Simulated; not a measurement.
# What PBE and HSE06 cost for Mo33S64

The system is a supercell of composition Mo33S64 with a charge of +1 per cell. A run at the HSE06 level (97 atoms, 1×1×1 shifted k mesh) needed 88 s, on one NVIDIA H100 GPU and 4 threads of an AMD EPYC 7R13 (Zen 3), building on an earlier run. Every run below took under five minutes.

Cell: 97 atoms, edges of 12.489, 12.489 and 12.083 Å, angles of 90°, 90° and 120°, 16.83 Å³ per atom. Single points with forces, computed with an electronic-structure code. Settings: a 1×1×1 shifted k mesh; spin-polarised; total moment held. Hardware for each run: one NVIDIA H100 GPU and 4 threads of an AMD EPYC 7R13 (Zen 3).

| Method | Basis | Gap (eV) | Largest force (eV/Å) | Net moment (μB) | Wall time | Notes |
| --- | --- | --- | --- | --- | --- | --- |
| PBE | PAW (an earlier set), 420 eV | 0.43 | 0.016 | 1.00 | 3.6 s | started from an earlier run |
| r²SCAN | PAW (an earlier set), 500 eV | 0.50 | 0.235 | 1.00 | 6.8 s |  |
| HSE06 | PAW (an earlier set), 420 eV | – | 0.578 | – | 88 s | started from an earlier run; also populations, field gradients and analysis of states |

No ratio to PBE is drawn for r²SCAN or HSE06, since the runs differ in settings. At one k point in this cell, the results of HSE06 may be off.

Each time is the wall time of a single run on a shared host, where other jobs can slow it. Other jobs may have used the GPU too. The program was a development build of December 2026, and later builds may differ in speed. With spin, its times can include a search for a lower state. Gaps lie between the cell's highest filled and lowest empty level on the k mesh. The results hold for the settings shown, and need not be converged.
